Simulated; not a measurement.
# What PBEsol and r²SCAN cost for ZnGa63As64

The system is a supercell of composition ZnGa63As64. A run at the r²SCAN level (128 atoms, 1×1×1 shifted k mesh) took 29 s, on one NVIDIA GB200 GPU and 8 threads of an Arm Neoverse V2. Every run below took under a minute.

Cell: 128 atoms, edges of 16.009 Å, angles of 60°, 22.67 Å³ per atom. Single point with forces, populations and analysis of states, run with an electronic-structure code. Settings: plane waves to 500 eV with PAW; a 1×1×1 shifted k mesh; spin-polarised; symmetry off. r²SCAN took 29 s on one NVIDIA GB200 GPU and 8 threads of an Arm Neoverse V2. Result: no gap, largest force 0.117 eV/Å.

Starting cell: 128 atoms, edges of 16.009 Å, angles of 60°, 22.67 Å³ per atom. Its atoms' positions may differ from those above. Relaxation of the atoms, computed with an electronic-structure code. Further output: populations. Settings: plane waves to 420 eV with PAW; a 1×1×1 shifted k mesh; spin-polarised; symmetry off. PBEsol took 15 s on one NVIDIA GB200 GPU and 8 threads of an Arm Neoverse V2. Result: no gap.

The r²SCAN run was launched with `dft run in.yaml --threads 8 --pin off --max-ram 118750MiB --runs-dir r --events-out ev --progress --plain --backend cuda --devices 0, --max-vram 170GiB`.

Times are wall-clock times, each measured once on a shared host, where other jobs can slow it. Other jobs may have used the GPU too. The times of the program are those of a development build of December 2026. With spin, its times can include a search for a lower state. The 1×1×1 mesh is coarse, and a denser one would cost more. Some runs may not have reached the lowest state. The results hold for the settings shown, and need not be converged.
